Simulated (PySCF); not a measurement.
# C5H5NO3 at 3 levels of theory: results, times and hardware

C5H5NO3 (SMILES COC(=O)c1ccon1) has 14 atoms, and is taken here as neutral and with spin multiplicity 1. An NMR calculation at the PBE0/pcSseg-1 level (178 basis functions) needed 42 s in PySCF, on 1 thread of an Arm Neoverse N1.

Neighbour distances include: N–O 1.34 Å, C–O 1.21 to 1.42 Å, C–N 1.31 Å, C–C 1.36 to 1.48 Å. NMR calculations, run with PySCF 2.14.0 (with in-house routines). Settings: density fitting.

| Method | Basis | Mean C shielding (ppm) | Mean H shielding (ppm) | HOMO–LUMO gap (eV) | Wall time | Hardware | Notes |
| --- | --- | --- | --- | --- | --- | --- | --- |
| BP86 | pcseg-1 (151 functions) | 64.0 | 26.19 | 4.43 | 20 s | 1 thread, Arm Neoverse V2 |  |
| OLYP | pcSseg-1 (178 functions) | 57.4 | 26.15 | 4.43 | 97 s | 1 thread, Arm Neoverse N1 | also field gradients and a triplet excitation |
| PBE0 | pcSseg-1 (178 functions) | 54.0 | 26.05 | 6.69 | 42 s | 1 thread, Arm Neoverse N1 | also field gradients |

No ratio to BP86/pcseg-1 is drawn for PBE0/pcSseg-1, since the runs differ in hardware and settings.

Times are wall-clock times, each measured once on a shared host, where other jobs can slow it. Results belong to these settings; their convergence is not shown here.
